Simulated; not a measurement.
# Timings for Cd4SeS3: PBE and r²SCAN

The system is a crystal of composition Cd4SeS3. A run at the r²SCAN level (8 atoms, 6×6×2 k mesh) needed 14 s, on 4 threads of an Intel Xeon Platinum 8375C (Ice Lake), building on an earlier run. Every run below took under a minute.

Cell: 8 atoms, space group P3m1, edges of 4.241, 4.241 and 13.827 Å, angles of 90°, 90° and 120°, 26.93 Å³ per atom. Single points, run with an electronic-structure code. Settings: a 6×6×2 k mesh; no spin polarisation. Each run used 4 threads of an Intel Xeon Platinum 8375C (Ice Lake).

| Method | Basis | Gap (eV) | Pressure (GPa) | Largest force (eV/Å) | Wall time | Notes |
| --- | --- | --- | --- | --- | --- | --- |
| PBE | PAW, 420 eV | 0.74 | 0.0 | 0.007 | 3.2 s | also forces and stress |
| r²SCAN | PAW, 500 eV | 1.20 | – | – | 14 s | started from an earlier run; also analysis of states |

No ratio is drawn from the two times, since the runs differ in settings.

The r²SCAN run was launched with `dft run input.yaml --threads 4 --pin off --max-ram 8192MiB --backend cpu --events-out ev --progress --plain --runs-dir out`.

Each time is the wall time of a single run on a host shared with other jobs, which makes it rough. The times of the program are those of a development build of December 2026. Gaps are read on the k mesh, which can miss the band edges. The results hold for the settings shown, and need not be converged.
